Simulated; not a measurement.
# How long does CCSD(T) take for Ga2H?

Ga2H has 3 atoms, and is taken here with a charge of −1 and with spin multiplicity 5, which need not be its ground state. A run at the CCSD(T)/def2-TZVPPD level (125 basis functions) needed 8.0 s, on 4 threads of an Arm Neoverse V2, building on an earlier run. Every run below took under ten seconds.

Neighbour distances: Ga–Ga 2.46 Å, Ga–H 1.63 Å. Single points, run with an electronic-structure code. Settings: unrestricted; no search from other starts; started from an earlier run. Hardware for each run: 4 threads of an Arm Neoverse V2.

| Method | Basis | Energy (hartree) | Correlation energy (hartree) | Wall time | Notes |
| --- | --- | --- | --- | --- | --- |
| PBE-D4 | def2-TZVPD (117 functions) | −3849.65654 | – | 1.1 s |  |
| r²SCAN-D4 | def2-TZVPD (117 functions) | −3850.21930 | – | 2.5 s |  |
| HF | def2-TZVPD (117 functions) | −3847.02574 | – | 1.1 s |  |
| CAM-B3LYP-D4 | def2-TZVPD (117 functions) | −3850.46064 | – | 2.0 s |  |
| HSE06-D4 | def2-TZVPD (117 functions) | −3849.73209 | – | 1.7 s |  |
| ωB97M-V | def2-TZVPD (117 functions) | −3850.01194 | – | 6.5 s |  |
| MP2 | def2-TZVPD (117 functions) | −3847.42601 | −0.40027 | 1.1 s | 18 frozen orbitals |
| RPA@PBE | def2-TZVPD (117 functions) | −3847.61671 | −0.64818 | 1.4 s | 18 frozen orbitals |
| CCSD(T) | def2-TZVPPD (125 functions) | −3847.45288 | −0.42700 | 8.0 s | 18 frozen orbitals |

No ratio to PBE-D4/def2-TZVPD is drawn for the higher levels, because of different settings or a start from an earlier run. The highest filled level lies above zero in at least one run, where the extra charge is then held only by the finite basis.

The CCSD(T)/def2-TZVPPD run was launched with `dft run in.yaml --threads 4 --pin off --events-out ev --progress --plain --max-ram 3916MiB`.

Times are wall-clock times, each measured once on a host shared with other jobs, which makes it rough. The times of the program are those of a development build of December 2026. The results hold for the settings shown, and need not be converged.
